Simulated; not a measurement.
# The cost of calculations on LaZn5

The system is a crystal of composition LaZn5. A run at the r²SCAN level (6 atoms, 6×6×6 k mesh) finished in 9.2 s, on 1 thread of an AMD EPYC 9R45 (Zen 5).

Starting cell: 6 atoms, space group P-6m2, edges of 4.929, 4.929 and 5.915 Å, angles of 90°, 90° and 120°, 20.74 Å³ per atom. Relaxation of cell and atoms, computed with an electronic-structure code. Further output: fields on a grid. Settings: plane waves to 420 eV with PAW; a 6×6×6 k mesh; no spin polarisation. PBE took 25 s on 1 thread of an AMD EPYC 9R45 (Zen 5). Result: relaxed volume 20.85 Å³/atom, no gap.

Another cell: 6 atoms, space group P-6m2, edges of 4.966, 4.966 and 5.857 Å, angles of 90°, 90° and 120°, 20.85 Å³ per atom. Single point with forces and stress, computed with an electronic-structure code. Settings: plane waves to 500 eV with PAW; a 6×6×6 k mesh; no spin polarisation. r²SCAN took 9.2 s on 1 thread of an AMD EPYC 9R45 (Zen 5). Result: no gap, pressure −2.2 GPa, largest force 0.210 eV/Å.

The r²SCAN run was launched with `dft run input.yaml --threads 1 --pin off --max-ram 2560MiB --backend cpu --events-out ev --progress --plain --runs-dir out`.

Times are wall-clock times, each measured once on a host shared with other jobs, which makes it rough. The times of the program are those of a development build of December 2026. The results hold for the settings shown, and need not be converged.
